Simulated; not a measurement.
# C2H2OSi: results and run times by method

C2H2OSi (SMILES [O-][CH]C=[Si]) has 6 atoms, and is taken here with a charge of −1 and with spin multiplicity 2. A run at the CCSD(T)/def2-SVPD level (103 basis functions) finished in 14 s, on 2 threads of an Intel Xeon 6975P-C (Granite Rapids).

Neighbour distances: Si–C 1.80 Å, C–O 1.25 Å, C–C 1.43 Å, C–H 1.10 to 1.13 Å. Single points, computed with an electronic-structure code. Settings: unrestricted. Each one ran with 2 threads of an Intel Xeon 6975P-C (Granite Rapids).

| Method | Basis | Energy (hartree) | Correlation energy (hartree) | Wall time | Notes |
| --- | --- | --- | --- | --- | --- |
| MP2 | def2-TZVPPD (196 functions) | −441.36481 | −0.64756 | 6.6 s | 8 frozen orbitals |
| CCSD(T) | def2-SVPD (103 functions) | −441.04745 | −0.59946 | 14 s | 8 frozen orbitals |

No cost ratio is given, since the runs differ in settings.

Another geometry was used too. Neighbour distances: Si–C 1.84 Å, C–O 1.27 Å, C–C 1.37 Å, C–H 1.10 to 1.14 Å. Single point, run with an electronic-structure code. Settings: def2-SVPD (103 functions); unrestricted; no search from other starts. r²SCAN-D4 took 1.6 s on 2 threads of an Intel Xeon 6975P-C (Granite Rapids). Result: energy −441.77556 hartree.

The highest filled level lies above zero in at least one run, where the extra charge is then held only by the finite basis.

The CCSD(T)/def2-SVPD run was launched with `dft run input.yaml --threads 2 --pin off --max-ram 4350MiB --events-out events.jsonl --progress --plain --runs-dir runs`.

Times are wall-clock times, each measured once on a host shared with other jobs, which makes it rough. The times of the program are those of a development build of December 2026. Unless noted, its times include a search for a lower state from other starts. Results belong to these settings; their convergence is not shown here.
